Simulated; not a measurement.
# Timings for InSiH5O2: MP2 and CCSD(T)

InSiH5O2 (SMILES [H][O+]=[In-2][OH+][SiH3]) has 9 atoms, and is taken here as neutral and with spin multiplicity 1. A run at the CCSD(T)/def2-SVP level (97 basis functions) needed 20 s, on 1 thread of an Intel Xeon at 2.5 GHz (Skylake/Cascade Lake). Every run below took under a minute.

Neighbour distances: In–O 2.14 to 2.49 Å, Si–O 1.66 Å, Si–H 1.49 to 1.50 Å, O–H 0.96 to 1.04 Å. Single points, run with an electronic-structure code. Settings: core potential. Hardware for each run: 1 thread of an Intel Xeon at 2.5 GHz (Skylake/Cascade Lake).

| Method | Basis | Energy (hartree) | Correlation energy (hartree) | Wall time | Notes |
| --- | --- | --- | --- | --- | --- |
| MP2 | def2-TZVPP (224 functions) | −631.85419 | −0.91002 | 18 s | 11 frozen orbitals |
| CCSD(T) | def2-SVP (97 functions) | −631.26083 | −0.62148 | 20 s | 11 frozen orbitals |

No ratio is drawn from the two times, since the runs differ in settings.

The CCSD(T)/def2-SVP run was launched with `dft run input.yaml --threads 1 --pin off --max-ram 2610MiB --events-out events.jsonl --progress --plain --runs-dir runs`.

Times are wall-clock times, each measured once on a shared host, where other jobs can slow it. The program was a development build of December 2026, and later builds may differ in speed. Unless noted, its times include a search for a lower state from other starts. The results hold for the settings shown, and need not be converged.
